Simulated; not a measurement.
# How long does RPA@PBE take for C3H9HoS3?

C3H9HoS3 has 16 atoms, and is taken here as neutral and with spin multiplicity 5, which need not be its ground state. A run at the RPA@PBE/def2-SVP level (219 basis functions) needed 2.0 min, on 4 threads of an Intel Xeon at 2.5 GHz, building on an earlier run. Every run below took under ten minutes.

Neighbour distances include: Ho–S 2.54 to 2.56 Å, Ho–C 2.87 to 3.28 Å, C–S 1.84 Å, Ho–H 2.40 to 2.51 Å. Single points, computed with an electronic-structure code. Settings: unrestricted; no search from other starts; core potential. Each run used 4 threads of an Intel Xeon at 2.5 GHz.
- PBE-D4 (def2-SVP, 219 functions; started from an earlier run): 70 s; energy −2261.76665 hartree
- HSE06 (def2-mTZVPP, 252 functions; also forces): 9.4 min; energy −2262.17587 hartree, dipole 1.60 D
- PBE0-D4 (def2-SVP, 219 functions; started from an earlier run): 2.9 min; energy −2261.68735 hartree
- MP2 (def2-SVP, 219 functions; 22 frozen orbitals; started from an earlier run): 79 s; energy −2258.54477 hartree, correlation energy −1.84834 hartree
- RPA@PBE (def2-SVP, 219 functions; 22 frozen orbitals; started from an earlier run): 2.0 min; energy −2259.26020 hartree, correlation energy −2.79614 hartree

No ratio to PBE-D4/def2-SVP is drawn for the higher levels, because of different settings or a start from an earlier run.

The RPA@PBE/def2-SVP run was launched with `dft run in.yaml --threads 4 --pin off --events-out ev --progress --plain --max-ram 6963MiB`.

Times are wall-clock times, each measured once on a host shared with other jobs, which makes it rough. The program was a development build of December 2026, and later builds may differ in speed. Results belong to these settings; their convergence is not shown here.
